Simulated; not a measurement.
# CuSi2H4Cl: results and run times by method

CuSi2H4Cl (SMILES [SiH3][SiH+][Cu-][Cl]) has 8 atoms, and is taken here as neutral and with spin multiplicity 3, which need not be its ground state. A run at the PBE0/def2-TZVPD level (216 basis functions) needed 67 s, on 2 threads of an Arm Neoverse V2.

Neighbour distances: Cu–Cl 2.10 Å, Cu–Si 2.18 Å, Si–Si 2.36 Å, Si–H 1.49 to 1.51 Å. Single point, computed with an electronic-structure code. Settings: def2-TZVPD (216 functions); unrestricted. PBE0 took 67 s on 2 threads of an Arm Neoverse V2. Result: energy −2681.46620 hartree.

Another geometry was used too. Neighbour distances: Cu–Cl 2.11 Å, Cu–Si 2.24 Å, Si–Si 2.37 Å, Si–H 1.47 to 1.50 Å. Single point, computed with an electronic-structure code. Settings: def2-SVP (105 functions); unrestricted; no search from other starts. r²SCAN-D4 took 8.4 s on 2 threads of an Arm Neoverse V2. Result: energy −2681.41698 hartree.

The PBE0/def2-TZVPD run was launched with `dft run input.yaml --threads 2 --pin off --max-ram 4350MiB --events-out events.jsonl --progress --plain --runs-dir runs`.

Each time is the wall time of a single run on a shared host, where other jobs can slow it. The times of the program are those of a development build of December 2026. Unless noted, its times include a search for a lower state from other starts. Results belong to these settings; their convergence is not shown here.
